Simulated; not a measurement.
Timings for C5H4N2O2: r²SCAN, CCSD(T) and more

C5H4N2O2 (SMILES O=Cc1ccn(C=O)n1) has 13 atoms, and is taken here as neutral and with spin multiplicity 1. A run at the CCSD(T)/def2-SVP level (146 basis functions) needed 2.9 min, on 2 threads of an AMD EPYC (Zen 3). Every run below took under five minutes.

Neighbour distances include: C–O 1.20 to 1.21 Å, N–N 1.35 Å, C–N 1.33 to 1.41 Å, C–C 1.37 to 1.48 Å. Single points, run with an electronic-structure code. Hardware for each run: 2 threads of an AMD EPYC (Zen 3).

Method   Basis                       Energy (hartree)  Correlation energy (hartree)  Wall time  Notes
MP2      def2-TZVPP (335 functions)  −452.06058        −1.62763                      56 s       9 frozen orbitals
CCSD(T)  def2-SVP (146 functions)    −451.31996        −1.40670                      2.9 min    9 frozen orbitals

No cost ratio is given, since the runs differ in settings.

Another geometry was used too. Neighbour distances include: C–O 1.19 to 1.20 Å, N–N 1.33 Å, C–N 1.32 to 1.39 Å, C–C 1.36 to 1.46 Å. Single point, computed with an electronic-structure code. Settings: def2-SVP (146 functions); no search from other starts. r²SCAN-D4 took 5.1 s on 2 threads of an AMD EPYC (Zen 3). Result: energy −452.27714 hartree, HOMO–LUMO gap 3.24 eV.

The CCSD(T)/def2-SVP run was launched with:
    dft run input.yaml --threads 2 --pin off --max-ram 5220MiB --events-out events.jsonl --progress --plain --runs-dir runs

Each time is the wall time of a single run on a shared host, where other jobs can slow it. The times of the program are those of a development build of December 2026. Unless noted, its times include a search for a lower state from other starts. Results belong to these settings; their convergence is not shown here.
